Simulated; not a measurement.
How long does CCSD(T) take for CH5B3?

CH5B3 has 9 atoms, and is taken here as neutral and with spin multiplicity 1. A run at the CCSD(T)/def2-TZVPP level (194 basis functions) took 37 s, on 2 threads of an Arm Neoverse V1. Every run below took under a minute.

Neighbour distances: B–C 1.48 to 1.68 Å, B–B 1.53 to 1.73 Å, C–H 1.08 Å, B–H 1.18 to 1.26 Å. Single points, computed with an electronic-structure code. Settings: def2-TZVPP (194 functions). Each run used 2 threads of an Arm Neoverse V1.

Method     Energy (hartree)  Correlation energy (hartree)  HOMO–LUMO gap (eV)  Wall time  Notes
PBE-D4     −115.43610        –                             –                   2.0 s
r²SCAN-D4  −115.54064        –                             –                   4.1 s
B3LYP-D4   −115.63960        –                             –                   2.8 s
PBE0-D4    −115.46106        –                             7.19                2.7 s
ωB97M-V    −115.54868        –                             –                   8.5 s
CCSD(T)    −115.30899        −0.54557                      –                   37 s       4 frozen orbitals

With matching settings and hardware, r²SCAN-D4 took about 2.1 times as long as PBE-D4, ωB97M-V about 4.3 times and CCSD(T) about 19 times.

The CCSD(T) run was launched with:
    dft run in.yaml --threads 2 --pin off --events-out ev --progress --plain --max-ram 4352MiB

Each time is the wall time of a single run on a host shared with other jobs, which makes it rough. The times of the program are those of a development build of December 2026. Unless noted, its times include a search for a lower state from other starts. Results belong to these settings; their convergence is not shown here.
